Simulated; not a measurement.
# How long does r²SCAN take for CH4BIMg?

CH4BIMg has 8 atoms, and is taken here as neutral and with spin multiplicity 1. A run at the r²SCAN-D4/def2-SVP level (92 basis functions) finished in 6.9 s, on 1 thread of an AMD EPYC (Zen 3). Every run below took under ten seconds.

Neighbour distances include: Mg–I 3.22 Å, B–I 2.26 Å, Mg–B 2.08 Å, B–C 1.60 Å. Single points, computed with an electronic-structure code. Each run used 1 thread of an AMD EPYC (Zen 3).

| Method | Basis | Energy (hartree) | Wall time | Notes |
| --- | --- | --- | --- | --- |
| r²SCAN-D4 | def2-SVP (92 functions) | −563.05845 | 6.9 s | no search from other starts; core potential |
| HF | STO-3G (50 functions) | −7111.90683 | 1.6 s |  |

No cost ratio is given, since the runs differ in settings.

The r²SCAN-D4/def2-SVP run was launched with `dft run input.yaml --threads 1 --pin off --max-ram 2610MiB --events-out events.jsonl --progress --plain --runs-dir runs`.

Times are wall-clock times, each measured once on a host shared with other jobs, which makes it rough. The times of the program are those of a development build of December 2026. Unless noted, its times include a search for a lower state from other starts. The results hold for the settings shown, and need not be converged.
